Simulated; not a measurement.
# How long does CCSD(T) take for C3H5BO3S?

C3H5BO3S (SMILES BC1OC(=O)OC1S) has 13 atoms, and is taken here as neutral and with spin multiplicity 1. A run at the CCSD(T)/def2-SVP level (141 basis functions) finished in 1.8 min, on 2 threads of an AMD EPYC (Zen 3). Every run below took under five minutes.

Neighbour distances include: C–S 1.81 Å, C–O 1.19 to 1.43 Å, C–C 1.55 Å, B–C 1.56 Å. Single points, computed with an electronic-structure code. Each run used 2 threads of an AMD EPYC (Zen 3).
- MP2 (def2-TZVPP, 329 functions; 12 frozen orbitals): 37 s; energy −764.89763 hartree, correlation energy −1.43456 hartree
- CCSD(T) (def2-SVP, 141 functions; 12 frozen orbitals): 1.8 min; energy −764.12113 hartree, correlation energy −1.23021 hartree

No ratio is drawn from the two times, since the runs differ in settings.

Another geometry was used too. Neighbour distances include: C–S 1.84 Å, C–O 1.18 to 1.43 Å, C–C 1.55 Å, B–C 1.58 Å. Single point, run with an electronic-structure code. Settings: def2-SVP (141 functions); no search from other starts. r²SCAN-D4 took 6.3 s on 2 threads of an AMD EPYC (Zen 3). Result: energy −765.39285 hartree, HOMO–LUMO gap 3.43 eV.

The CCSD(T)/def2-SVP run was launched with `dft run input.yaml --threads 2 --pin off --max-ram 5220MiB --events-out events.jsonl --progress --plain --runs-dir runs`.

Times are wall-clock times, each measured once on a shared host, where other jobs can slow it. The program was a development build of December 2026, and later builds may differ in speed. Unless noted, its times include a search for a lower state from other starts. Results belong to these settings; their convergence is not shown here.
